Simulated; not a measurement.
# Timings for Hg2Se3: PBE, RPA@PBE and more

Hg2Se3 has 5 atoms, and is taken here with a charge of −1 and with spin multiplicity 2. A run at the RPA@PBE/def2-TZVPD level (263 basis functions) finished in 32 s, on 4 threads of an Arm Neoverse V2, building on an earlier run.

Neighbour distances: Hg–Se 2.43 to 2.56 Å, Se–Se 2.31 Å. No bond of normal length joins HgSe3 and Hg, which come within 3.43 Å. Single points, run with an electronic-structure code. Settings: def2-TZVPD (263 functions); unrestricted; no search from other starts; core potential; started from an earlier run. Each run used 4 threads of an Arm Neoverse V2.

| Method | Energy (hartree) | Correlation energy (hartree) | Wall time | Notes |
| --- | --- | --- | --- | --- |
| PBE-D4 | −7510.84731 | – | 16 s | also forces |
| r²SCAN-D4 | −7511.94044 | – | 38 s |  |
| PBE0-D4 | −7510.97886 | – | 33 s |  |
| PBE-QIDH | −7509.64336 | – | 62 s | 27 frozen orbitals |
| MP2 | −7506.44878 | −1.71593 | 35 s | 27 frozen orbitals |
| RPA@PBE | −7506.96548 | −2.35504 | 32 s | 27 frozen orbitals |

No ratio to PBE-D4 is drawn for the higher levels, since the runs differ in settings.

The RPA@PBE run was launched with `dft run in.yaml --threads 4 --pin off --events-out ev --progress --plain --max-ram 4787MiB`.

Times are wall-clock times, each measured once on a shared host, where other jobs can slow it. The program was a development build of December 2026, and later builds may differ in speed. Results belong to these settings; their convergence is not shown here.
